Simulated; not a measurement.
# What PBEsol and HSE06 cost for Sr4ZrTi3O12

The system is a periodic cell of composition Sr4ZrTi3O12. A run at the HSE06 level (40 atoms, 1×1×1 shifted k mesh) took 21 s, on one NVIDIA H100 GPU and 2 threads of an AMD EPYC 7R13 (Zen 3).

Cell: 40 atoms, edges of 7.892 Å, angles of 90°, 12.29 Å³ per atom. Single point with forces, populations and analysis of states, computed with an electronic-structure code. Settings: plane waves to 420 eV with PAW; a 1×1×1 shifted k mesh; no spin polarisation; symmetry off. HSE06 took 21 s on one NVIDIA H100 GPU and 2 threads of an AMD EPYC 7R13 (Zen 3). Result: gap 4.55 eV, largest force 0.210 eV/Å.

Starting cell: 40 atoms, space group P1, edges of 7.873 Å, angles of 90°, 12.20 Å³ per atom. Relaxation of the atoms and part of the cell, run with an electronic-structure code. Further output: populations. Settings: plane waves to 420 eV with PAW; a 1×1×1 shifted k mesh; no spin polarisation; symmetry off. PBEsol took 25 s on one NVIDIA H100 GPU and 2 threads of an AMD EPYC 7R13 (Zen 3). Result: relaxed volume 12.29 Å³/atom, gap 2.95 eV.

The HSE06 run was launched with `dft run in.yaml --threads 2 --pin off --max-ram 20900MiB --runs-dir r --events-out ev --progress --plain --backend cuda --devices 0, --max-vram 18GiB`.

Times are wall-clock times, each measured once on a host shared with other jobs, which makes it rough. Other jobs may have used the GPU too. The program was a development build of December 2026, and later builds may differ in speed. Gaps are read on the k mesh, which can miss the band edges. The 1×1×1 mesh is coarse, and a denser one would cost more. The results hold for the settings shown, and need not be converged.
